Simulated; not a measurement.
# Timings for C2H6B2: BLYP, CCSD(T) and more

C2H6B2 (SMILES BB1CC1) has 10 atoms, and is taken here as neutral and with spin multiplicity 1. A run at the CCSD(T)/def2-TZVPP level (208 basis functions) needed 48 s, on 2 threads of an AMD EPYC 7B13 (Zen 3). Every run below took under a minute.

Neighbour distances include: C–C 1.50 Å, B–C 1.56 Å, B–B 1.60 Å, C–H 1.09 Å. Single points, computed with an electronic-structure code. Hardware for each run: 2 threads of an AMD EPYC 7B13 (Zen 3).

| Method | Basis | Energy (hartree) | Correlation energy (hartree) | HOMO–LUMO gap (eV) | Dipole (D) | Wall time | Notes |
| --- | --- | --- | --- | --- | --- | --- | --- |
| BLYP-D4 | def2-TZVPP (208 functions) | −129.42438 | – | 3.88 | – | 2.0 s |  |
| revPBE-D4 | def2-TZVPP (208 functions) | −129.46795 | – | 3.91 | – | 1.9 s |  |
| B97M-V | def2-TZVPP (208 functions) | −129.51742 | – | 4.34 | – | 6.0 s |  |
| r²SCAN-D4 | def2-TZVPP (208 functions) | −129.40021 | – | 4.36 | 1.21 | 3.6 s | also forces |
| HF | def2-TZVP (160 functions) | −128.55966 | – | – | 0.55 | 8.0 s | also forces |
| HSE06-D4 | def2-TZVPP (208 functions) | −129.30682 | – | 5.08 | – | 2.8 s |  |
| PBE0-D4 | def2-TZVPP (208 functions) | −129.31623 | – | 5.86 | – | 2.3 s |  |
| ωB97X-V | def2-TZVPP (208 functions) | −129.45091 | – | 10.25 | – | 6.5 s |  |
| B2PLYP | def2-TZVPP (208 functions) | −129.35078 | – | – | – | 4.0 s | 4 frozen orbitals |
| MP2 | aug-cc-pVTZ (322 functions) | −129.09759 | −0.53871 | – | – | 23 s | 4 frozen orbitals; also forces |
| RPA@PBE | def2-TZVPP (208 functions) | −129.45989 | −0.93730 | – | – | 4.6 s | 4 frozen orbitals |
| CCSD(T) | def2-TZVPP (208 functions) | −129.15884 | −0.59749 | – | – | 48 s | 4 frozen orbitals |

With matching settings and hardware, B2PLYP/def2-TZVPP took about 2.0 times as long as BLYP-D4/def2-TZVPP, RPA@PBE/def2-TZVPP about 2.3 times and CCSD(T)/def2-TZVPP about 25 times. No ratio to BLYP-D4/def2-TZVPP is drawn for r²SCAN-D4/def2-TZVPP or MP2/aug-cc-pVTZ, since the runs differ in settings.

The CCSD(T)/def2-TZVPP run was launched with `dft run in.yaml --threads 2 --pin off --events-out ev --progress --plain --max-ram 4352MiB`.

Times are wall-clock times, each measured once on a host shared with other jobs, which makes it rough. The program was a development build of December 2026, and later builds may differ in speed. Unless noted, its times include a search for a lower state from other starts. The results hold for the settings shown, and need not be converged.
